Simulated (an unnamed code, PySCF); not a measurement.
SiH3F: results and run times by method

SiH3F has 5 atoms, and is taken here with a charge of −1 and with spin multiplicity 2. A run at the CCSD(T)/def2-TZVPP level (115 basis functions) needed 9.3 s in the unnamed code, on 1 thread of an Arm Neoverse V2.

Neighbour distances: Si–F 1.72 Å, Si–H 1.56 Å. Single points, computed with the unnamed code. Settings: def2-TZVPP (115 functions); unrestricted. Hardware for each run: 1 thread of an Arm Neoverse V2.

Method   Energy (hartree)  Correlation energy (hartree)  Wall time  Notes
BLYP     −391.17915        –                             1.8 s
PBE      −390.94389        –                             1.8 s
r²SCAN   −391.12688        –                             3.9 s
HF       −390.15464        –                             0.76 s
B3LYP    −391.22366        –                             2.1 s
PBE0-D4  −390.97485        –                             2.2 s
ωB97M-V  −391.13173        –                             7.8 s
B2PLYP   −391.01443        –                             3.3 s      6 frozen orbitals
MP2      −390.55447        −0.39982                      1.1 s      6 frozen orbitals
RPA@PBE  −390.79758        −0.67571                      2.6 s      6 frozen orbitals
CCSD(T)  −390.59021        −0.43557                      9.3 s      6 frozen orbitals

No ratio to PBE is drawn for the higher levels, because of different settings or searches for a lower state. MP2 gives 92 % of the correlation energy of CCSD(T).

Another geometry was used too. Neighbour distances: Si–F 1.64 Å, Si–H 1.49 Å. Single points, run with PySCF 2.14.0 (with in-house routines). Settings: ma-def2-TZVP (94 functions); unrestricted. Each one ran with 1 thread of an Arm Neoverse V2.

Method        Energy (hartree)  Correlation energy (hartree)  Notes
HF            −390.18644        –                             density fitting
B3LYP-D3(BJ)  −391.25167        –                             density fitting
MP2           −390.56638        −0.37993                      6 frozen orbitals
CCSD(T)       −390.60252        −0.41607                      6 frozen orbitals

No ratio to HF is drawn for B3LYP-D3(BJ), MP2 or CCSD(T), because of different settings or a very short run. The highest filled level lies above zero in at least one run, where the extra charge is then held only by the finite basis. MP2 gives 91 % of the correlation energy of CCSD(T). The T1 diagnostic reaches 0.085, so coupled cluster is less dependable here than usual.

The CCSD(T)/def2-TZVPP run was launched with:
    dft run in.yaml --threads 1 --pin off --max-ram 3480MiB --events-out events.jsonl --progress --plain --runs-dir runs

Each time is the wall time of a single run on a shared host, where other jobs can slow it. The times of the unnamed code are those of a development build of December 2026. Unless noted, its times include a search for a lower state from other starts. The results hold for the settings shown, and need not be converged.
